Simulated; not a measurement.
# The cost of calculations on C3H6Al2

C3H6Al2 (SMILES [AlH2][CH]=C=[CH][AlH2]) has 11 atoms, and is taken here as neutral and with spin multiplicity 1. A run at the r²SCAN-D4/def2-SVP level (108 basis functions) finished in 2.3 s, on 2 threads of an Arm Neoverse V2. Every run below took under ten seconds.

Neighbour distances: Al–C 1.97 Å, C–C 1.31 Å, Al–H 1.55 Å, C–H 1.09 Å. Single points, run with an electronic-structure code. Each one ran with 2 threads of an Arm Neoverse V2.
- r²SCAN-D4 (def2-SVP, 108 functions; no search from other starts): 2.3 s; energy −602.33706 hartree
- HF (STO-3G, 39 functions): 0.18 s; energy −593.63704 hartree

No ratio is drawn from the two times, since the runs differ in settings.

The r²SCAN-D4/def2-SVP run was launched with `dft run input.yaml --threads 2 --pin off --max-ram 4350MiB --events-out events.jsonl --progress --plain --runs-dir runs`.

Times are wall-clock times, each measured once on a host shared with other jobs, which makes it rough. The times of the program are those of a development build of December 2026. Unless noted, its times include a search for a lower state from other starts. The results hold for the settings shown, and need not be converged.
